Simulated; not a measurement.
# The cost of calculations on C8H22N2O2Ti

C8H22N2O2Ti has 35 atoms, and is taken here as neutral and with spin multiplicity 3, which need not be its ground state. A run at the PBE0-D4/def2-SVP level (309 basis functions) finished in 40 s, on 4 threads of an AMD EPYC 7B13 (Zen 3). Every run below took under a minute.

Neighbour distances include: Ti–O 1.80 to 1.81 Å, Ti–N 1.89 to 1.90 Å, Ti–C 2.89 Å, C–O 1.40 Å. Single points, computed with an electronic-structure code. Settings: def2-SVP (309 functions); unrestricted; no search from other starts. Each one ran with 4 threads of an AMD EPYC 7B13 (Zen 3).

| Method | Energy (hartree) | Wall time | Notes |
| --- | --- | --- | --- |
| PBE-D4 | −1426.09477 | 15 s | started from an earlier run |
| r²SCAN-D4 | −1426.66549 | 31 s | started from an earlier run |
| PBE0-D4 | −1426.16525 | 40 s |  |

No ratio to PBE-D4 is drawn for r²SCAN-D4 or PBE0-D4, because of different settings or a start from an earlier run.

The PBE0-D4 run was launched with `dft run in.yaml --threads 4 --pin off --events-out ev --progress --plain --max-ram 6963MiB`.

Each time is the wall time of a single run on a shared host, where other jobs can slow it. The program was a development build of December 2026, and later builds may differ in speed. The results hold for the settings shown, and need not be converged.
